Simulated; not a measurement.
# LiNO2 at 3 levels of theory: results, times and hardware

LiNO2 has 4 atoms, and is taken here as neutral and with spin multiplicity 1. A run at the CCSD(T)/def2-TZVPP level (112 basis functions) finished in 29 s, on 1 thread of an AMD EPYC (Zen 3). Every run below took under a minute.

Neighbour distances: N–O 1.25 Å, Li–O 1.87 Å, Li–N 2.23 Å. Single points, computed with an electronic-structure code. Hardware for each run: 1 thread of an AMD EPYC (Zen 3).

| Method | Basis | Energy (hartree) | Correlation energy (hartree) | HOMO–LUMO gap (eV) | Dipole (D) | Wall time | Notes |
| --- | --- | --- | --- | --- | --- | --- | --- |
| PBE0 | def2-TZVPD (134 functions) | −212.55036 | – | 5.75 | 5.92 | 6.9 s | also forces |
| CCSD(T) | def2-TZVPP (112 functions) | −212.41149 | −0.74056 | – | – | 29 s | 3 frozen orbitals |

No cost ratio is given, since the runs differ in settings.

Another geometry was used too. Neighbour distances: N–O 1.25 Å, Li–O 1.79 to 1.80 Å, Li–N 2.12 Å. Single point, computed with an electronic-structure code. Settings: def2-SVP (51 functions); no search from other starts. r²SCAN-D4 took 4.2 s on 1 thread of an AMD EPYC (Zen 3). Result: energy −212.42498 hartree.

A busy host probably lengthened the run of r²SCAN-D4.

The CCSD(T)/def2-TZVPP run was launched with `dft run input.yaml --threads 1 --pin off --max-ram 2610MiB --events-out events.jsonl --progress --plain --runs-dir runs`.

Times are wall-clock times, each measured once on a shared host, where other jobs can slow it. The times of the program are those of a development build of December 2026. Unless noted, its times include a search for a lower state from other starts. The results hold for the settings shown, and need not be converged.
